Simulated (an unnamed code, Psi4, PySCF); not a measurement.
Timings for C4F6: PBE, CCSD(T) and more

C4F6 (SMILES FC1=C(F)C(F)(F)C1(F)F) has 10 atoms, and is taken here as neutral and with spin multiplicity 1. A run at the CCSD(T)/def2-SVP level (140 basis functions) needed 3.9 s in the unnamed code, on 8 threads of an AMD EPYC 9R45 (Zen 5). Every run below took under five minutes.

Neighbour distances: C–F 1.31 to 1.35 Å, C–C 1.35 to 1.57 Å. Single points, run with the unnamed code. Settings: def2-SVP (140 functions). Hardware for each run: 8 threads of an AMD EPYC 9R45 (Zen 5).

Method   Energy (hartree)  Correlation energy (hartree)  Wall time  Notes
PBE      −750.10260        –                             0.34 s
SVWN5    −745.72822        –                             0.26 s
r²SCAN   −750.49226        –                             0.60 s
HF       −747.40998        –                             0.28 s
B3LYP    −750.81622        –                             0.44 s
PBE0-D4  −750.10343        –                             0.46 s
ωB97M-V  −750.64303        –                             1.3 s
B2PLYP   −750.22584        –                             0.72 s     10 frozen orbitals
MP2      −749.00641        −1.59643                      0.40 s     10 frozen orbitals
RPA@PBE  −749.64562        −2.33323                      0.70 s     10 frozen orbitals
CCSD(T)  −749.07271        −1.66273                      3.9 s      10 frozen orbitals

No ratio to PBE is drawn for the higher levels, because of different settings or a very short run. MP2 gives 96 % of the correlation energy of CCSD(T).

Another geometry was used too. Neighbour distances: C–F 1.30 to 1.34 Å, C–C 1.33 to 1.57 Å. Single points, run with Psi4 1.11. Settings: def2-SVP (140 functions).

Method  Energy (hartree)  Correlation energy (hartree)  HOMO–LUMO gap (eV)  Dipole (D)  Notes
PBE     −750.10102        –                             5.70                1.34
r²SCAN  −750.49168        –                             6.19                1.36
HF      −747.41261        –                             15.46               1.37
PBE0    −750.09609        –                             8.12                1.36        also forces
B2PLYP  −750.22538        –                             –                   –           10 frozen orbitals; density fitting for correlation
MP2     −749.00576        −1.59315                      –                   –           10 frozen orbitals
MP3     −749.01291        −1.60030                      –                   –           10 frozen orbitals

The geometry is the same as just above. Single points, run with PySCF 2.14.0. Settings: def2-SVP (140 functions).

Method  Energy (hartree)  HOMO–LUMO gap (eV)  Dipole (D)  Notes
PBE     −750.10102        5.70                1.34
r²SCAN  −750.49166        6.19                1.36
B3LYP   −750.81574        7.60                1.36
B2PLYP  −750.22541        –                   –           10 frozen orbitals

The CCSD(T) run was launched with:
    dft run in.yaml --threads 8 --pin off --max-ram 17400MiB --events-out events.jsonl --progress --plain --runs-dir runs

Times are wall-clock times, each measured once on a shared host, where other jobs can slow it. The unnamed code was a development build of December 2026, and later builds may differ in speed. Unless noted, its times include a search for a lower state from other starts. The results hold for the settings shown, and need not be converged.
